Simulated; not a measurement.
# What HF and r²SCAN cost for C2H4BNa

C2H4BNa (SMILES C[C+]1[BH][Na-]1) has 8 atoms, and is taken here as neutral and with spin multiplicity 1. A run at the r²SCAN-D4/def2-SVP level (77 basis functions) finished in 2.8 s, on 1 thread of an Arm Neoverse V1. Every run below took under ten seconds.

Neighbour distances include: Na–C 2.42 Å, Na–B 2.36 Å, C–C 1.48 Å, B–C 1.34 Å. Single points, run with an electronic-structure code. Each run used 1 thread of an Arm Neoverse V1.

| Method | Basis | Energy (hartree) | Wall time | Notes |
| --- | --- | --- | --- | --- |
| r²SCAN-D4 | def2-SVP (77 functions) | −265.45791 | 2.8 s | no search from other starts |
| HF | STO-3G (28 functions) | −261.25608 | 0.14 s |  |

No ratio is drawn from the two times, since the runs differ in settings.

The r²SCAN-D4/def2-SVP run was launched with `dft run input.yaml --threads 1 --pin off --max-ram 2610MiB --events-out events.jsonl --progress --plain --runs-dir runs`.

Each time is the wall time of a single run on a shared host, where other jobs can slow it. The program was a development build of December 2026, and later builds may differ in speed. Unless noted, its times include a search for a lower state from other starts. Results belong to these settings; their convergence is not shown here.
